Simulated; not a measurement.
# What PBE and CCSD(T) cost for TaAl6

TaAl6 has 7 atoms, and is taken here with a charge of +1 and with spin multiplicity 1. A run at the CCSD(T)/def2-TZVP level (262 basis functions) took 12 min, on 4 threads of an Arm Neoverse V2, building on an earlier run.

Neighbour distances: Ta–Al 2.56 to 2.62 Å, Al–Al 2.62 to 2.81 Å. Single points, computed with an electronic-structure code. Settings: def2-TZVP (262 functions); no search from other starts; core potential; started from an earlier run. Hardware for each run: 4 threads of an Arm Neoverse V2.

| Method | Energy (hartree) | Correlation energy (hartree) | HOMO–LUMO gap (eV) | Wall time | Notes |
| --- | --- | --- | --- | --- | --- |
| PBE-D4 | −1510.63379 | – | 0.49 | 6.5 s | also forces |
| revPBE-D4 | −1511.15919 | – | 0.51 | 5.5 s |  |
| r²SCAN-D4 | −1511.22176 | – | 0.65 | 12 s |  |
| HF | −1507.50338 | – | 5.19 | 18 s |  |
| PBE0-D4 | −1510.67177 | – | 1.77 | 13 s |  |
| ωB97X-V | −1510.97193 | – | 4.87 | 25 s |  |
| RPA@PBE | −1508.73914 | −1.31654 | – | 26 s | 30 frozen orbitals |
| CCSD(T) | −1508.44328 | −0.93989 | – | 12 min | 30 frozen orbitals |

No ratio to PBE-D4 is drawn for the higher levels, since the runs differ in settings. The T1 diagnostic reaches 0.046, so coupled cluster is less dependable here than usual.

The CCSD(T) run was launched with `dft run in.yaml --threads 4 --pin off --events-out ev --progress --plain --max-ram 4787MiB`.

Times are wall-clock times, each measured once on a shared host, where other jobs can slow it. The program was a development build of December 2026, and later builds may differ in speed. The results hold for the settings shown, and need not be converged.
